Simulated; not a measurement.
# Timings for AuTl2: PBE, r²SCAN and more

The system is a crystal of composition AuTl2. A relaxation of cell and atoms at the r²SCAN level (6 atoms, 8×8×8 k mesh) took 5.8 min, on 1 thread of an Arm Neoverse V1. Every run below took under ten minutes.

Starting cell: 6 atoms, space group I4/mcm, edges of 5.848 Å, angles of 103.3°, 103.3° and 122.8°, 24.60 Å³ per atom. Relaxations of cell and atoms, run with an electronic-structure code. Settings: an 8×8×8 k mesh; no spin polarisation.
- PBE (plane waves to 420 eV with PAW): 40 s on 4 threads of an Arm Neoverse V2; relaxed volume 26.72 Å³/atom, no gap
- PBEsol (plane waves to 420 eV with PAW): 34 s on 1 thread of an AMD EPYC 9R45 (Zen 5); relaxed volume 24.35 Å³/atom, no gap
- r²SCAN (plane waves to 500 eV with PAW; also fields on a grid): 5.8 min on 1 thread of an Arm Neoverse V1; relaxed volume 25.63 Å³/atom, no gap

No ratio to PBE is drawn for r²SCAN, since the runs differ in hardware and settings.

The r²SCAN run was launched with `dft run input.yaml --threads 1 --pin off --max-ram 2560MiB --backend cpu --events-out ev --progress --plain --runs-dir out`.

Each time is the wall time of a single run on a shared host, where other jobs can slow it. The program was a development build of December 2026, and later builds may differ in speed. Results belong to these settings; their convergence is not shown here.
